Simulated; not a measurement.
What BLYP and CCSD(T) cost for SnNH4Br

SnNH4Br (SMILES [NH2][SnH2][Br]) has 7 atoms, and is taken here as neutral and with spin multiplicity 1. A run at the CCSD(T)/def2-TZVPP level (185 basis functions) finished in 76 s, on 2 threads of an Intel Xeon Platinum 8488C (Sapphire Rapids). Every run below took under five minutes.

Neighbour distances: Sn–Br 2.49 Å, Sn–N 2.00 Å, Sn–H 1.70 Å, N–H 1.01 Å. Single points, run with an electronic-structure code. Settings: core potential. Each one ran with 2 threads of an Intel Xeon Platinum 8488C (Sapphire Rapids).

Method     Basis                       Energy (hartree)  Correlation energy (hartree)  HOMO–LUMO gap (eV)  Dipole (D)  Wall time  Notes
BLYP-D4    def2-TZVPP (185 functions)  −2845.63450       –                             4.48                –           2.0 s
revPBE-D4  def2-TZVPP (185 functions)  −2845.49669       –                             4.61                –           1.8 s
B97M-V     def2-TZVPP (185 functions)  −2845.21140       –                             5.26                –           6.0 s
r²SCAN-D4  def2-TZVPP (185 functions)  −2845.71445       –                             5.17                3.44        3.4 s      also forces
HSE06-D4   def2-TZVPP (185 functions)  −2845.32469       –                             6.12                –           2.9 s
PBE0-D4    def2-TZVPP (185 functions)  −2845.32533       –                             6.89                –           2.4 s
ωB97X-V    def2-TZVPP (185 functions)  −2845.40878       –                             11.35               –           6.5 s
B2PLYP     def2-TZVPP (185 functions)  −2845.03989       –                             –                   –           4.8 s      14 frozen orbitals
MP2        def2-QZVPP (348 functions)  −2844.03988       −1.36891                      –                   –           16 s       14 frozen orbitals
RPA@PBE    def2-TZVPP (185 functions)  −2843.80524       −1.23804                      –                   –           5.0 s      14 frozen orbitals
CCSD(T)    def2-TZVPP (185 functions)  −2843.48013       −0.86391                      –                   –           76 s       14 frozen orbitals

On like hardware and at like settings, B2PLYP/def2-TZVPP took about 2.4 times as long as BLYP-D4/def2-TZVPP, RPA@PBE/def2-TZVPP about 2.6 times and CCSD(T)/def2-TZVPP about 39 times. No ratio to BLYP-D4/def2-TZVPP is drawn for r²SCAN-D4/def2-TZVPP or MP2/def2-QZVPP, since the runs differ in settings.

The CCSD(T)/def2-TZVPP run was launched with:
    dft run in.yaml --threads 2 --pin off --events-out ev --progress --plain --max-ram 4352MiB

Each time is the wall time of a single run on a shared host, where other jobs can slow it. The times of the program are those of a development build of December 2026. Unless noted, its times include a search for a lower state from other starts. The results hold for the settings shown, and need not be converged.
